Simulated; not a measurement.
# CH2OSSi: results and run times by method

CH2OSSi has 6 atoms, and is taken here as neutral and with spin multiplicity 1. A run at the CCSD(T)/def2-TZVPP level (174 basis functions) finished in 31 s, on 2 threads of an Arm Neoverse V2. Every run below took under a minute.

Neighbour distances: S–O 1.47 Å, C–S 1.57 Å, Si–C 1.68 Å, Si–H 1.48 Å. Single points, computed with an electronic-structure code. Settings: def2-TZVPP (174 functions). Each one ran with 2 threads of an Arm Neoverse V2.
- PBE-D4: 1.4 s; energy −801.74777 hartree
- r²SCAN-D4: 3.4 s; energy −802.07013 hartree
- B3LYP-D4: 2.2 s; energy −802.22359 hartree
- PBE0-D4: 2.0 s; energy −801.78981 hartree, HOMO–LUMO gap 4.96 eV
- ωB97M-V: 7.0 s; energy −802.09492 hartree
- CCSD(T) (12 frozen orbitals): 31 s; energy −801.03868 hartree, correlation energy −0.74803 hartree

With matching settings and hardware, r²SCAN-D4 took about 2.4 times as long as PBE-D4, ωB97M-V about 4.8 times and CCSD(T) about 21 times.

The CCSD(T) run was launched with `dft run in.yaml --threads 2 --pin off --events-out ev --progress --plain --max-ram 4352MiB`.

Times are wall-clock times, each measured once on a host shared with other jobs, which makes it rough. The times of the program are those of a development build of December 2026. Unless noted, its times include a search for a lower state from other starts. The results hold for the settings shown, and need not be converged.
